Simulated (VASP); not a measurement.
# How long does r²SCAN take for W2CS2?

The system is a slab of composition W2CS2. A run at the r²SCAN level (5 atoms, 15×15×1 k mesh) finished in 23 min in VASP, with 1 MPI rank on an Intel Xeon.

Cell: 5 atoms, edges of 3.043, 3.043 and 35.976 Å, angles of 90°, 90° and 120°. Single points with forces and stress, computed with VASP 6.6.1. Settings: a 15×15×1 k mesh; no spin polarisation. Each one ran with 1 MPI rank on an Intel Xeon.

| Method | Basis | Gap (eV) | Largest force (eV/Å) | Wall time |
| --- | --- | --- | --- | --- |
| PBE-D3(BJ) | PAW (C, S, W_sv), 520 eV | none | 0.056 | 7.9 min |
| r²SCAN | PAW (C, S, W_sv), 580 eV | none | 0.441 | 23 min |

No ratio is drawn from the two times, since the runs differ in settings. The time of r²SCAN includes a first step with PBE, which took 4.3 min.

Each step of the r²SCAN run was launched with `mpirun -np 1 vasp_std > vasp.out`.

Each time is the wall time of a single run on a shared host, where other jobs can slow it. Results belong to these settings; their convergence is not shown here.
